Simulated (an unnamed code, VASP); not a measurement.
# What PBE and r²SCAN cost for LiAu

The system is a crystal of composition LiAu. A run at the r²SCAN level (2 atoms, 9×9×9 k mesh) took 1.9 min in VASP, with 1 MPI rank on an AMD EPYC 7R13 (Zen 3).

Cell: 2 atoms, space group Fm-3m, edges of 3.463 Å, angles of 60°, 14.68 Å³ per atom. Single point, computed with VASP 6.6.1. Settings: plane waves to 830 eV with PAW (Au, Li_sv); a 9×9×9 k mesh; no spin polarisation. r²SCAN took 1.9 min with 1 MPI rank on an AMD EPYC 7R13 (Zen 3). Result: gap 0.42 eV, pressure 10.5 GPa.

The time of r²SCAN includes a first step with PBE, which took 19 s.

Another cell: 2 atoms, space group Fm-3m, edges of 3.300 Å, angles of 60°, 12.70 Å³ per atom. Single point with forces, stress and populations, computed with the unnamed code. Settings: all-electron LAPW; a 10×10×10 k mesh; no spin polarisation. PBE result: no gap, pressure 27.9 GPa.

Each step of the r²SCAN run was launched with `mpirun -np 1 vasp_std > vasp.out`.

Each time is the wall time of a single run on a host shared with other jobs, which makes it rough. The unnamed code was a development build of December 2026. Gaps are read on the k mesh, which can miss the band edges. The results hold for the settings shown, and need not be converged.
